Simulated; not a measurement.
What PBE and PBE0 cost for C4H2Zn

C4H2Zn has 7 atoms, and is taken here with a charge of −1 and with spin multiplicity 2. A run at the PBE0-D4/def2-TZVPD level (217 basis functions) needed 49 s, on 4 threads of an Arm Neoverse V2, building on an earlier run. Every run below took under a minute.

Neighbour distances: Zn–C 1.86 Å, C–C 1.22 Å, C–H 1.08 Å. Single points, run with an electronic-structure code. Settings: def2-TZVPD (217 functions); unrestricted; no search from other starts; started from an earlier run. Each run used 4 threads of an Arm Neoverse V2.

Method     Energy (hartree)  Wall time
PBE-D4     −1932.48197       16 s
r²SCAN-D4  −1932.83748       25 s
PBE0-D4    −1932.49879       49 s

No ratio to PBE-D4 is drawn for r²SCAN-D4 or PBE0-D4, because of a start from an earlier run. The highest filled level lies above zero in at least one run, where the extra charge is then held only by the finite basis.

The PBE0-D4 run was launched with:
    dft run in.yaml --threads 4 --pin off --events-out ev --progress --plain --max-ram 3916MiB

Each time is the wall time of a single run on a host shared with other jobs, which makes it rough. The program was a development build of December 2026, and later builds may differ in speed. Results belong to these settings; their convergence is not shown here.
